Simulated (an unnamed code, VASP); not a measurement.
The cost of calculations on LiSn2

The system is a crystal of composition LiSn2. A relaxation of cell and atoms at the r²SCAN level (3 atoms, 12×12×12 k mesh) took 2.1 min in the unnamed code, on 2 threads of an Arm Neoverse V1.

Starting cell: 3 atoms, space group R3m, edges of 5.318 Å, angles of 50.1°, 27.15 Å³ per atom. Relaxation of cell and atoms, computed with the unnamed code. Further output: fields on a grid. Settings: plane waves to 500 eV with PAW; a 12×12×12 k mesh; no spin polarisation. r²SCAN took 2.1 min on 2 threads of an Arm Neoverse V1. Result: relaxed volume 27.12 Å³/atom, no gap.

Another cell: 3 atoms, space group R3m, edges of 7.255 Å, angles of 27.7°, 24.20 Å³ per atom. Single point with forces and stress, run with VASP 6.6.1. Settings: plane waves to 750 eV with PAW (Li_sv, Sn_d); an 18×18×18 k mesh; no spin polarisation; PBE. Result: no gap, pressure −0.1 GPa.

The r²SCAN run was launched with:
    dft run input.yaml --threads 2 --pin off --max-ram 5120MiB --backend cpu --events-out ev --progress --plain --runs-dir out

Each time is the wall time of a single run on a host shared with other jobs, which makes it rough. The unnamed code was a development build of December 2026, and later builds may differ in speed. Results belong to these settings; their convergence is not shown here.
